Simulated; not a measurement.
# WAl6 at 5 levels of theory: results, times and hardware

WAl6 has 7 atoms, and is taken here as neutral and with spin multiplicity 5, which need not be its ground state. A run at the PBE0-D4/def2-TZVP level (262 basis functions) needed 29 s, on 4 threads of an Arm Neoverse V1, building on an earlier run. Every run below took under a minute.

Neighbour distances: W–Al 2.43 to 2.47 Å. Single points, run with an electronic-structure code. Settings: def2-TZVP (262 functions); unrestricted; no search from other starts; core potential; started from an earlier run. Each one ran with 4 threads of an Arm Neoverse V1.

| Method | Energy (hartree) | Wall time |
| --- | --- | --- |
| PBE-D4 | −1520.97802 | 16 s |
| r²SCAN-D4 | −1521.56754 | 33 s |
| PBE0-D4 | −1521.03187 | 29 s |
| r²SCAN0-D4 | −1521.48151 | 48 s |
| ωB97X-V | −1521.34601 | 54 s |

No ratio to PBE-D4 is drawn for the higher levels, because of a start from an earlier run. ⟨S²⟩ of the unrestricted determinant reaches 6.84, against 6.00 for a pure spin state.

The PBE0-D4 run was launched with `dft run in.yaml --threads 4 --pin off --events-out ev --progress --plain --max-ram 4787MiB`.

Each time is the wall time of a single run on a host shared with other jobs, which makes it rough. The times of the program are those of a development build of December 2026. Results belong to these settings; their convergence is not shown here.
